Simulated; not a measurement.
# How long does PBE0 take for C10H14Ru?

C10H14Ru has 25 atoms, and is taken here with a charge of −1 and with spin multiplicity 2. A run at the PBE0-D4/def2-TZVP level (434 basis functions) needed 43 s, on 4 threads of an Arm Neoverse V2. Every run below took under a minute.

Neighbour distances: Ru–C 2.16 to 2.21 Å, C–C 1.43 to 1.44 Å, C–H 1.10 to 1.11 Å. Single points, computed with an electronic-structure code. Settings: def2-TZVP (434 functions); unrestricted; no search from other starts; core potential. Each run used 4 threads of an Arm Neoverse V2.

| Method | Energy (hartree) | Wall time | Notes |
| --- | --- | --- | --- |
| PBE-D4 | −484.05163 | 22 s | started from an earlier run |
| r²SCAN-D4 | −484.32617 | 41 s | started from an earlier run |
| PBE0-D4 | −484.03171 | 43 s |  |

No ratio to PBE-D4 is drawn for r²SCAN-D4 or PBE0-D4, because of different settings or a start from an earlier run. The highest filled level lies above zero in at least one run, where the extra charge is then held only by the finite basis.

The PBE0-D4 run was launched with `dft run in.yaml --threads 4 --pin off --events-out ev --progress --plain --max-ram 6963MiB`.

Each time is the wall time of a single run on a shared host, where other jobs can slow it. The times of the program are those of a development build of December 2026. The results hold for the settings shown, and need not be converged.
